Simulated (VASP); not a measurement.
# Al16N: results and run times by method

The system is a supercell of composition Al16N. A run at the r²SCAN level (17 atoms, 3×3×3 k mesh) finished in 8.8 min in VASP, with 1 MPI rank on an Intel Xeon Platinum 8488C (Sapphire Rapids).

Cell: 17 atoms, edges of 6.996 Å, angles of 109.5°, 15.50 Å³ per atom. Single points with forces and stress, computed with VASP 6.6.1. Settings: no spin polarisation.
- PBE (plane waves to 520 eV with PAW (Al, N); 6×6×6 mesh): 35 min with 1 MPI rank on an AMD EPYC (Zen 5); no gap, pressure 1.3 GPa, largest force 0.167 eV/Å
- r²SCAN (plane waves to 580 eV with PAW (Al, N); 3×3×3 mesh): 8.8 min with 1 MPI rank on an Intel Xeon Platinum 8488C (Sapphire Rapids); no gap, pressure −2.4 GPa, largest force 0.081 eV/Å

No ratio is drawn from the two times, since the runs differ in hardware and settings. The time of r²SCAN includes a first step with PBE, which took 3.0 min.

Each step of the r²SCAN run was launched with `mpirun -np 1 vasp_std > vasp.out`.

Times are wall-clock times, each measured once on a shared host, where other jobs can slow it. Results belong to these settings; their convergence is not shown here.
